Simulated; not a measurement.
# C215N: results and run times by method

The system is a supercell of composition C215N. A run at the HSE06 level (216 atoms, 1×1×1 shifted k mesh) finished in 2.8 min, on one NVIDIA GB300 GPU and 8 threads of an Arm Neoverse V2. Every run below took under five minutes.

Cell: 216 atoms, edges of 10.661 Å, angles of 90°, 5.61 Å³ per atom. Single point with forces, populations and analysis of states, computed with an electronic-structure code. Settings: plane waves to 420 eV with PAW; a 1×1×1 shifted k mesh; spin-polarised; symmetry off. HSE06 took 2.8 min on one NVIDIA GB300 GPU and 8 threads of an Arm Neoverse V2. Result: gap 2.54 eV, largest force 0.358 eV/Å, net moment 1.00 μB.

Starting cell: 216 atoms, edges of 10.661 Å, angles of 90°, 5.61 Å³ per atom. Its atoms' positions may differ from those above. Relaxation of the atoms, run with an electronic-structure code. Further output: populations. Settings: plane waves to 420 eV with PAW; a 1×1×1 shifted k mesh; spin-polarised; symmetry off. PBEsol took 19 s on one NVIDIA GB200 GPU and 8 threads of an Arm Neoverse V2. Result: gap 0.93 eV, net moment 1.00 μB.

The HSE06 run was launched with `dft run in.yaml --threads 8 --pin off --max-ram 118750MiB --runs-dir r --events-out ev --progress --plain --backend cuda --devices 0,`.

Each time is the wall time of a single run on a host shared with other jobs, which makes it rough. Other jobs may have used the GPU too. The program was a development build of December 2026, and later builds may differ in speed. With spin, its times can include a search for a lower state. Gaps lie between the cell's highest filled and lowest empty level on the k mesh. The results hold for the settings shown, and need not be converged.
